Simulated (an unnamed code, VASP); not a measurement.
# Na2PbI4: results and run times by method

The system is a crystal of composition Na2PbI4. A relaxation of cell and atoms at the r²SCAN+rVV10 level (7 atoms, 6×6×6 k mesh) needed 2.5 min in the unnamed code, on 4 threads of an Arm Neoverse N1.

Starting cell: 7 atoms, space group I4/mmm, edges of 7.862 Å, angles of 132.1°, 132.1° and 70.1°, 37.47 Å³ per atom. Relaxation of cell and atoms, computed with the unnamed code. Settings: plane waves to 500 eV with PAW; a 6×6×6 k mesh; no spin polarisation. r²SCAN+rVV10 took 2.5 min on 4 threads of an Arm Neoverse N1. Result: relaxed volume 37.54 Å³/atom, gap 2.18 eV.

The cell is the same as at the start above. Single point with forces and stress, computed with VASP 6.6.1. Settings: plane waves to 500 eV with PAW (I, Na_pv, Pb_d); a 6×6×6 k mesh; no spin polarisation; PBEsol. Result: gap 1.79 eV, pressure 0.0 GPa.

The r²SCAN+rVV10 run was launched with `dft run input.yaml --threads 4 --pin off --max-ram 4608MiB --backend cpu --events-out ev --progress --plain --runs-dir out`.

Each time is the wall time of a single run on a host shared with other jobs, which makes it rough. The times of the unnamed code are those of a development build of December 2026. Gaps are read on the k mesh, which can miss the band edges. Results belong to these settings; their convergence is not shown here.
